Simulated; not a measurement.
# CHB3 at 2 levels of theory: results, times and hardware

CHB3 (SMILES B=C1B=B1) has 5 atoms, and is taken here as neutral and with spin multiplicity 1. A run at the r²SCAN-D4/def2-SVP level (61 basis functions) took 1.4 s, on 1 thread of an Arm Neoverse V2. Every run below took under ten seconds.

Neighbour distances: B–C 1.39 to 1.53 Å, B–B 1.50 Å, B–H 1.15 Å. Single points, computed with an electronic-structure code. Each one ran with 1 thread of an Arm Neoverse V2.
- r²SCAN-D4 (def2-SVP, 61 functions; no search from other starts): 1.4 s; energy −112.79719 hartree, HOMO–LUMO gap 0.06 eV
- HF (STO-3G, 21 functions): 0.08 s; energy −110.67463 hartree

No cost ratio is given, since the runs differ in settings.

The r²SCAN-D4/def2-SVP run was launched with `dft run input.yaml --threads 1 --pin off --max-ram 2610MiB --events-out events.jsonl --progress --plain --runs-dir runs`.

Each time is the wall time of a single run on a host shared with other jobs, which makes it rough. The times of the program are those of a development build of December 2026. Unless noted, its times include a search for a lower state from other starts. The results hold for the settings shown, and need not be converged.
